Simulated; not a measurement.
How long does CCSD(T) take for B7N?

B7N has 8 atoms, and is taken here as neutral and with spin multiplicity 1. A run at the CCSD(T)/def2-TZVPP level (248 basis functions) needed 4.5 min, on 4 threads of an Intel Xeon Platinum 8259CL (Cascade Lake), building on an earlier run.

Neighbour distances: B–N 1.37 to 1.60 Å, B–B 1.54 to 1.77 Å. Single points, computed with an electronic-structure code. Settings: no search from other starts. Hardware for each run: 4 threads of an Intel Xeon Platinum 8259CL (Cascade Lake).

Method      Basis                       Energy (hartree)  Correlation energy (hartree)  HOMO–LUMO gap (eV)  Dipole (D)  Wall time  Notes
PBE-D4      def2-TZVP (248 functions)   −228.29226        –                             2.58                1.82        4.0 s      started from an earlier run; also forces
B97M-V      def2-TZVP (248 functions)   −228.70625        –                             2.90                –           9.5 s      started from an earlier run
r²SCAN-D4   def2-TZVP (248 functions)   −228.47274        –                             2.86                –           4.9 s      started from an earlier run
HF          STO-3G (40 functions)       −223.97513        –                             10.56               –           0.30 s
PBE0-D4     def2-TZVP (248 functions)   −228.30627        –                             4.19                –           6.0 s      started from an earlier run
r²SCANh-D4  def2-TZVP (248 functions)   −228.45982        –                             3.48                –           6.5 s      started from an earlier run
ωB97M-V     def2-TZVP (248 functions)   −228.51507        –                             7.82                –           12 s       started from an earlier run
MP2         def2-TZVP (248 functions)   −227.94747        −0.89280                      –                   –           5.0 s      8 frozen orbitals; started from an earlier run
RPA@PBE     def2-TZVP (248 functions)   −228.37306        −1.37742                      –                   –           7.0 s      8 frozen orbitals; started from an earlier run
CCSD(T)     def2-TZVPP (248 functions)  −228.00303        −0.94836                      –                   –           4.5 min    8 frozen orbitals; started from an earlier run

No ratio to PBE-D4/def2-TZVP is drawn for the higher levels, since the runs differ in settings.

The CCSD(T)/def2-TZVPP run was launched with:
    dft run in.yaml --threads 4 --pin off --events-out ev --progress --plain --max-ram 4787MiB

Times are wall-clock times, each measured once on a host shared with other jobs, which makes it rough. The program was a development build of December 2026, and later builds may differ in speed. The results hold for the settings shown, and need not be converged.
